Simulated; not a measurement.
# What HF and r²SCAN cost for C2H2OSn

C2H2OSn (SMILES [O][CH+][CH]=[Sn]) has 6 atoms, and is taken here with a charge of +1 and with spin multiplicity 2. A run at the r²SCAN-D4/def2-SVP level (78 basis functions) took 5.7 s, on 1 thread of an Arm Neoverse V1. Every run below took under ten seconds.

Neighbour distances: Sn–C 2.20 Å, C–O 1.19 Å, C–C 1.44 Å, C–H 1.11 to 1.15 Å. Single points, computed with an electronic-structure code. Settings: unrestricted. Each one ran with 1 thread of an Arm Neoverse V1.

| Method | Basis | Energy (hartree) | Wall time | Notes |
| --- | --- | --- | --- | --- |
| r²SCAN-D4 | def2-SVP (78 functions) | −366.44305 | 5.7 s | no search from other starts; core potential |
| HF | STO-3G (44 functions) | −6112.83456 | 9.3 s |  |

No ratio is drawn from the two times, since the runs differ in settings. ⟨S²⟩ of the unrestricted determinant reaches 1.08, against 0.75 for a pure spin state.

The r²SCAN-D4/def2-SVP run was launched with `dft run input.yaml --threads 1 --pin off --max-ram 2610MiB --events-out events.jsonl --progress --plain --runs-dir runs`.

Each time is the wall time of a single run on a shared host, where other jobs can slow it. The times of the program are those of a development build of December 2026. Unless noted, its times include a search for a lower state from other starts. Results belong to these settings; their convergence is not shown here.
